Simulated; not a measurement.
The cost of calculations on MgGa15N16

The system is a supercell of composition MgGa15N16 with a charge of −1 per cell. A run at the HSE06 level (32 atoms, 1×1×1 shifted k mesh) finished in 33 s, on one NVIDIA H100 GPU and 2 threads of an AMD EPYC 7R13 (Zen 3), building on an earlier run.

Cell: 32 atoms, edges of 6.437, 6.437 and 10.487 Å, angles of 90°, 90° and 120°, 11.76 Å³ per atom. Single points with forces, computed with an electronic-structure code. Settings: a 1×1×1 shifted k mesh; no spin polarisation. Each run used one NVIDIA H100 GPU and 2 threads of an AMD EPYC 7R13 (Zen 3).

Method  Basis                         Gap (eV)  Largest force (eV/Å)  Wall time  Notes
LDA     PAW (an earlier set), 420 eV  4.21      0.226                 5.3 s
PBE     PAW (an earlier set), 550 eV  4.25      0.015                 5.2 s
r²SCAN  PAW (an earlier set), 500 eV  4.76      0.167                 6.7 s
HSE06   PAW (an earlier set), 420 eV  5.84      0.175                 33 s       started from an earlier run; also populations and analysis of states

No ratio to PBE is drawn for r²SCAN or HSE06, since the runs differ in settings. From LDA to HSE06 the gap goes from 4.21 to 5.84 eV. At one k point in this cell, the results of HSE06 may be off.

Each time is the wall time of a single run on a host shared with other jobs, which makes it rough. Other jobs may have used the GPU too. The times of the program are those of a development build of December 2026. Gaps lie between the cell's highest filled and lowest empty level on the k mesh. The 1×1×1 mesh is coarse, and a denser one would cost more. The results hold for the settings shown, and need not be converged.
